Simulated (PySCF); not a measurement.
What KT2 and B3LYP cost for C4H12NP

C4H12NP (SMILES CN(C)P(C)C) has 18 atoms, and is taken here as neutral and with spin multiplicity 1. An NMR calculation at the B3LYP/pcSseg-1 level (169 basis functions) took 18 s in PySCF, on 1 thread of an Arm Neoverse V1. Every run below took under a minute.

Neighbour distances: P–N 1.77 Å, C–P 1.85 Å, C–N 1.45 Å, C–H 1.10 to 1.11 Å. NMR calculations, computed with PySCF 2.14.0 (with in-house routines). Settings: pcSseg-1 (169 functions); density fitting. Hardware for each run: 1 thread of an Arm Neoverse V1.

Method     Mean C shielding (ppm)  Mean H shielding (ppm)  HOMO–LUMO gap (eV)  Wall time
KT2        152.3                   29.51                   4.60                30 s
KT3        152.1                   29.68                   4.75                29 s
B3LYP      148.2                   29.75                   6.37                18 s
CAM-B3LYP  152.2                   29.73                   9.14                28 s
PBE0       154.3                   29.65                   6.78                18 s

On like hardware and at like settings, PBE0 took about 0.60 times as long as KT2. A ratio under one can come from fewer iterations or a quieter host.

Times are wall-clock times, each measured once on a shared host, where other jobs can slow it. Results belong to these settings; their convergence is not shown here.
